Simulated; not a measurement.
# What PBE and CCSD(T) cost for Be5Te4

Be5Te4 has 9 atoms, and is taken here as neutral and with spin multiplicity 1. A run at the CCSD(T)/def2-SVP level (149 basis functions) took 2.0 min, on 4 threads of an AMD EPYC 7B13 (Zen 3), building on an earlier run. Every run below took under five minutes.

Neighbour distances: Te–Te 2.85 Å, Be–Te 2.30 to 2.87 Å, Be–Be 2.01 to 2.34 Å. Single points, run with an electronic-structure code. Settings: no search from other starts; core potential; started from an earlier run. Hardware for each run: 4 threads of an AMD EPYC 7B13 (Zen 3).

| Method | Basis | Energy (hartree) | Correlation energy (hartree) | HOMO–LUMO gap (eV) | Dipole (D) | Wall time | Notes |
| --- | --- | --- | --- | --- | --- | --- | --- |
| PBE-D4 | def2-TZVP (295 functions) | −1145.94416 | – | 0.59 | 1.78 | 8.0 s | also forces |
| r²SCAN-D4 | def2-TZVP (295 functions) | −1146.47287 | – | 0.67 | – | 13 s |  |
| B3LYP-D4 | def2-TZVP (295 functions) | −1146.46789 | – | 1.53 | – | 14 s |  |
| HSE06-D4 | def2-TZVP (295 functions) | −1146.02301 | – | 1.10 | – | 14 s |  |
| PBE0-D4 | def2-TZVP (295 functions) | −1146.03630 | – | 1.80 | – | 17 s |  |
| MP2 | def2-TZVP (295 functions) | −1143.63025 | −2.25499 | – | – | 21 s | 16 frozen orbitals |
| CCSD(T) | def2-SVP (149 functions) | −1141.96893 | −0.72276 | – | – | 2.0 min | 16 frozen orbitals |

No ratio to PBE-D4/def2-TZVP is drawn for the higher levels, since the runs differ in settings.

The CCSD(T)/def2-SVP run was launched with `dft run in.yaml --threads 4 --pin off --events-out ev --progress --plain --max-ram 4787MiB`.

Times are wall-clock times, each measured once on a host shared with other jobs, which makes it rough. The times of the program are those of a development build of December 2026. The results hold for the settings shown, and need not be converged.
